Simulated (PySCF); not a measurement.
# What BLYP and TPSSh cost for C2H4LuO2

C2H4LuO2 has 9 atoms, and is taken here with a charge of +3 and with spin multiplicity 1. A run at the TPSSh level (109 basis functions) needed 11 s in PySCF, on 2 threads of an Arm Neoverse V2, building on an earlier run. Every run below took under a minute.

Neighbour distances: Lu–O 2.11 Å, C–O 1.26 Å, C–H 1.12 Å. Single points with forces, run with PySCF 2.14.0. Settings: Lu lcecp-1-SVP with ECP60, O def2-SVP, C def2-SVP, H def2-SVP (109 functions); density fitting; 14 f electrons in the core, outside the multiplicity; started from an earlier run. Hardware for each run: 2 threads of an Arm Neoverse V2.

| Method | Energy (hartree) | HOMO–LUMO gap (eV) | Wall time |
| --- | --- | --- | --- |
| BLYP | −267.59245 | 3.00 | 6.8 s |
| revPBE | −267.63563 | 3.23 | 6.7 s |
| TPSS | −267.70957 | 3.65 | 11 s |
| TPSSh | −267.67836 | 4.55 | 11 s |

No ratio to BLYP is drawn for TPSS or TPSSh, because of a start from an earlier run.

The TPSSh run was launched with `OMP_NUM_THREADS=2 python run.py`.

Times are wall-clock times, each measured once on a shared host, where other jobs can slow it. Results belong to these settings; their convergence is not shown here.
